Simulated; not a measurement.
# ScRh2In: results and run times by method

The system is a crystal of composition ScRh2In. A relaxation of cell and atoms at the r²SCAN level (4 atoms, 12×12×12 k mesh) needed 88 s, on 1 thread of an Arm Neoverse V2. Every run below took under five minutes.

Starting cell: 4 atoms, space group Fm-3m, edges of 4.528 Å, angles of 60°, 16.42 Å³ per atom. Relaxations of cell and atoms, computed with an electronic-structure code. Settings: a 12×12×12 k mesh; no spin polarisation.
- PBE (plane waves to 420 eV with PAW): 49 s on 1 thread of an Arm Neoverse V1; relaxed volume 16.72 Å³/atom, no gap
- r²SCAN (plane waves to 500 eV with PAW): 88 s on 1 thread of an Arm Neoverse V2; relaxed volume 16.33 Å³/atom, no gap

No cost ratio is given, since the runs differ in hardware and settings.

The r²SCAN run was launched with `dft run input.yaml --threads 1 --pin off --max-ram 2560MiB --backend cpu --events-out ev --progress --plain --runs-dir out`.

Each time is the wall time of a single run on a host shared with other jobs, which makes it rough. The program was a development build of December 2026, and later builds may differ in speed. Results belong to these settings; their convergence is not shown here.
